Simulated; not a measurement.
# Timings for Al2H3O: PBE, CCSD(T) and more

Al2H3O (SMILES [O-][AlH][AlH2]) has 6 atoms, and is taken here with a charge of −1 and with spin multiplicity 1. A run at the CCSD(T)/def2-TZVPPD level (187 basis functions) needed 22 s, on 2 threads of an Arm Neoverse V2.

Neighbour distances: Al–Al 2.64 Å, Al–O 1.64 Å, Al–H 1.63 to 1.64 Å. Single points, computed with an electronic-structure code. Settings: def2-TZVPPD (187 functions). Each one ran with 2 threads of an Arm Neoverse V2.
- PBE-D4: 2.0 s; energy −561.61957 hartree
- r²SCAN-D4: 3.5 s; energy −561.87572 hartree
- B3LYP-D4: 2.4 s; energy −562.02957 hartree
- PBE0-D4: 2.2 s; energy −561.65507 hartree, HOMO–LUMO gap 2.91 eV
- ωB97M-V: 7.5 s; energy −561.90216 hartree
- CCSD(T) (11 frozen orbitals): 22 s; energy −560.96770 hartree, correlation energy −0.47300 hartree

At the same numerical settings on the same kind of machine, r²SCAN-D4 took about 1.8 times as long as PBE-D4, ωB97M-V about 3.8 times and CCSD(T) about 11 times.

The CCSD(T) run was launched with `dft run in.yaml --threads 2 --pin off --events-out ev --progress --plain --max-ram 4352MiB`.

Times are wall-clock times, each measured once on a host shared with other jobs, which makes it rough. The program was a development build of December 2026, and later builds may differ in speed. Unless noted, its times include a search for a lower state from other starts. The results hold for the settings shown, and need not be converged.
